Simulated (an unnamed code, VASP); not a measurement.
# How long does r²SCAN take for NaHg2?

The system is a crystal of composition NaHg2. A run at the r²SCAN level (6 atoms, 6×6×6 k mesh) needed 4.8 min in VASP, with 1 MPI rank on an Intel Xeon.

Cell: 6 atoms, space group Fd-3m, edges of 5.952 Å, angles of 60°, 24.85 Å³ per atom. Single points, run with VASP 6.6.1. Settings: a 6×6×6 k mesh; no spin polarisation. Each run used 1 MPI rank on an Intel Xeon.
- PBEsol (plane waves to 500 eV with PAW (Hg, Na_pv); also fields on a grid): 80 s; no gap, pressure 0.3 GPa
- r²SCAN (plane waves to 550 eV with PAW (Hg, Na_pv)): 4.8 min; no gap, pressure 1.4 GPa

No cost ratio is given, since the runs differ in settings. The time of r²SCAN includes a first step with PBE, which took 74 s.

Starting cell: 6 atoms, space group Fd-3m, edges of 5.860 Å, angles of 60°, 23.71 Å³ per atom. Relaxation of cell and atoms, run with the unnamed code. Settings: plane waves to 500 eV with PAW; an 8×8×8 k mesh; no spin polarisation. r²SCAN result: relaxed volume 25.90 Å³/atom, no gap.

Each step of the r²SCAN (VASP) run was launched with `mpirun -np 1 vasp_std > vasp.out`.

Times are wall-clock times, each measured once on a shared host, where other jobs can slow it. Results belong to these settings; their convergence is not shown here.
